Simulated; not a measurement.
# What PBE and r²SCAN cost for Be2CdO3

The system is a crystal of composition Be2CdO3. A run at the r²SCAN level (6 atoms, 12×12×4 k mesh) took 20 s, on 1 thread of an Intel Xeon Platinum 8259CL (Cascade Lake).

Cell: 6 atoms, space group P3m1, edges of 2.939, 2.939 and 7.767 Å, angles of 90°, 90° and 120°, 9.69 Å³ per atom. Single points with forces and stress, run with an electronic-structure code. Settings: a 12×12×4 k mesh; no spin polarisation. Hardware for each run: 1 thread of an Intel Xeon Platinum 8259CL (Cascade Lake).

| Method | Basis | Gap (eV) | Pressure (GPa) | Largest force (eV/Å) | Wall time | Notes |
| --- | --- | --- | --- | --- | --- | --- |
| PBE | PAW, 420 eV | 0.77 | 0.0 | 0.002 | 1.9 min | also bands on a path, DOS, Bader charges and populations |
| r²SCAN | PAW, 500 eV | 1.10 | −4.6 | 0.260 | 20 s |  |

No cost ratio is given, since the runs differ in settings.

The r²SCAN run was launched with `dft run input.yaml --threads 1 --pin off --max-ram 2560MiB --backend cpu --events-out ev --progress --plain --runs-dir out`.

Each time is the wall time of a single run on a host shared with other jobs, which makes it rough. The times of the program are those of a development build of December 2026. Gaps are read on the k mesh, which can miss the band edges. The results hold for the settings shown, and need not be converged.
